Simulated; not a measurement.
# How long does PBE0 take for Y4?

Y4 has 4 atoms, and is taken here with a charge of −1 and with spin multiplicity 2. A run at the PBE0-D4/def2-TZVPD level (160 basis functions) took 14 s, on 4 threads of an Intel Xeon Platinum 8488C (Sapphire Rapids), building on an earlier run. Every run below took under a minute.

Neighbour distances: Y–Y 3.13 to 3.39 Å. Single points, run with an electronic-structure code. Settings: def2-TZVPD (160 functions); unrestricted; no search from other starts; core potential; started from an earlier run. Hardware for each run: 4 threads of an Intel Xeon Platinum 8488C (Sapphire Rapids).
- PBE-D4: 11 s; energy −153.19235 hartree
- r²SCAN-D4: 27 s; energy −153.19994 hartree
- PBE0-D4: 14 s; energy −153.10157 hartree

No ratio to PBE-D4 is drawn for r²SCAN-D4 or PBE0-D4, because of a start from an earlier run. The highest filled level lies above zero in at least one run, where the extra charge is then held only by the finite basis. ⟨S²⟩ of the unrestricted determinant reaches 2.36, against 0.75 for a pure spin state.

The PBE0-D4 run was launched with `dft run in.yaml --threads 4 --pin off --events-out ev --progress --plain --max-ram 3916MiB`.

Times are wall-clock times, each measured once on a host shared with other jobs, which makes it rough. The program was a development build of December 2026, and later builds may differ in speed. Results belong to these settings; their convergence is not shown here.
